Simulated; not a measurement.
# The cost of calculations on Cr2

Cr2 (SMILES [Cr][Cr+]) has 2 atoms, and is taken here with a charge of +1 and with spin multiplicity 12, which need not be its ground state. A run at the PBE0-D4/def2-SVP level (62 basis functions) finished in 2.1 s, on 4 threads of an Intel Xeon at 2.5 GHz (Skylake/Cascade Lake).

Neighbour distances: Cr–Cr 2.97 Å. Single points, run with an electronic-structure code. Settings: unrestricted. Each one ran with 4 threads of an Intel Xeon at 2.5 GHz (Skylake/Cascade Lake).

| Method | Basis | Energy (hartree) | Wall time | Notes |
| --- | --- | --- | --- | --- |
| LDA | def2-TZVPP | −2084.12657 | 7.7 s |  |
| PBE-D4 | def2-TZVPP | −2088.19159 | 14 s |  |
| r²SCAN-D4 | def2-TZVPP | −2088.62267 | 24 s |  |
| B3LYP-D4 | def2-TZVPP | −2088.69946 | 3.5 s |  |
| PBE0-D4 | def2-SVP (62 functions) | −2087.97297 | 2.1 s |  |
| ωB97M-V | def2-TZVPP | −2088.51906 | 9.8 s |  |
| B2PLYP | def2-TZVPP | −2088.30806 | 9.9 s | 10 frozen orbitals |

No ratio to PBE-D4/def2-TZVPP is drawn for the higher levels, because of different settings or searches for a lower state.

The PBE0-D4/def2-SVP run was launched with `dft run input.yaml --threads 4 --pin off --max-ram 10240MiB --backend cpu --events-out ev --progress --plain --runs-dir out`.

Each time is the wall time of a single run on a host shared with other jobs, which makes it rough. The program was a development build of December 2026, and later builds may differ in speed. Unless noted, its times include a search for a lower state from other starts. The results hold for the settings shown, and need not be converged.
